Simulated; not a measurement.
# CClOSi: results and run times by method

CClOSi has 4 atoms, and is taken here with a charge of +1 and with spin multiplicity 1. A run at the r²SCAN-D4/def2-SVP level (64 basis functions) finished in 1.3 s, on 1 thread of an Arm Neoverse V2. Every run below took under ten seconds.

Neighbour distances: C–Cl 1.62 Å, Si–O 1.57 Å, C–O 1.31 Å. Single points, run with an electronic-structure code. Hardware for each run: 1 thread of an Arm Neoverse V2.

| Method | Basis | Energy (hartree) | Wall time | Notes |
| --- | --- | --- | --- | --- |
| r²SCAN-D4 | def2-SVP (64 functions) | −862.16973 | 1.3 s | no search from other starts |
| HF | STO-3G (28 functions) | −851.12680 | 0.10 s |  |

No cost ratio is given, since the runs differ in settings.

The r²SCAN-D4/def2-SVP run was launched with `dft run input.yaml --threads 1 --pin off --max-ram 2610MiB --events-out events.jsonl --progress --plain --runs-dir runs`.

Each time is the wall time of a single run on a shared host, where other jobs can slow it. The program was a development build of December 2026, and later builds may differ in speed. Unless noted, its times include a search for a lower state from other starts. Results belong to these settings; their convergence is not shown here.
